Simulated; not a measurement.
# The cost of calculations on ScPd2Al

The system is a crystal of composition ScPd2Al. A relaxation of cell and atoms at the r²SCAN level (4 atoms, 12×12×12 k mesh) needed 72 s, on 1 thread of an Arm Neoverse V1. Every run below took under five minutes.

Starting cell: 4 atoms, space group Fm-3m, edges of 4.490 Å, angles of 60°, 16.00 Å³ per atom. Relaxations of cell and atoms, computed with an electronic-structure code. Settings: a 12×12×12 k mesh; no spin polarisation. Each one ran with 1 thread of an Arm Neoverse V1.
- PBE (plane waves to 420 eV with PAW): 29 s; relaxed volume 16.30 Å³/atom, no gap
- r²SCAN (plane waves to 500 eV with PAW): 72 s; relaxed volume 15.95 Å³/atom, no gap

No ratio is drawn from the two times, since the runs differ in settings.

The r²SCAN run was launched with `dft run input.yaml --threads 1 --pin off --max-ram 2560MiB --backend cpu --events-out ev --progress --plain --runs-dir out`.

Each time is the wall time of a single run on a host shared with other jobs, which makes it rough. The program was a development build of December 2026, and later builds may differ in speed. Results belong to these settings; their convergence is not shown here.
